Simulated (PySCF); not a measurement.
# What PBE and PBE0 cost for C3H7NO

C3H7NO has 12 atoms, and is taken here with a charge of −1 and with spin multiplicity 2. A run at the PBE0-D3(BJ)/ma-def2-TZVP level (217 basis functions) took 21 s in PySCF, on 1 thread of an Arm Neoverse V2.

Neighbour distances: C–O 1.21 Å, C–N 1.36 to 1.44 Å, C–H 1.10 to 1.12 Å. Single points, run with PySCF 2.14.0 (with in-house routines). Settings: ma-def2-TZVP (217 functions); unrestricted; density fitting. Each run used 1 thread of an Arm Neoverse V2.
- LDA: 25 s; energy −246.51477 hartree
- PBE-D3(BJ): 26 s; energy −248.29627 hartree
- PBE0-D3(BJ): 21 s; energy −248.30569 hartree

At the same numerical settings on the same kind of machine, PBE0-D3(BJ) took about 0.81 times as long as PBE-D3(BJ). A ratio under one can come from fewer iterations or a quieter host. The highest filled level lies above zero in at least one run, where the extra charge is then held only by the finite basis.

Each time is the wall time of a single run on a host shared with other jobs, which makes it rough. Results belong to these settings; their convergence is not shown here.
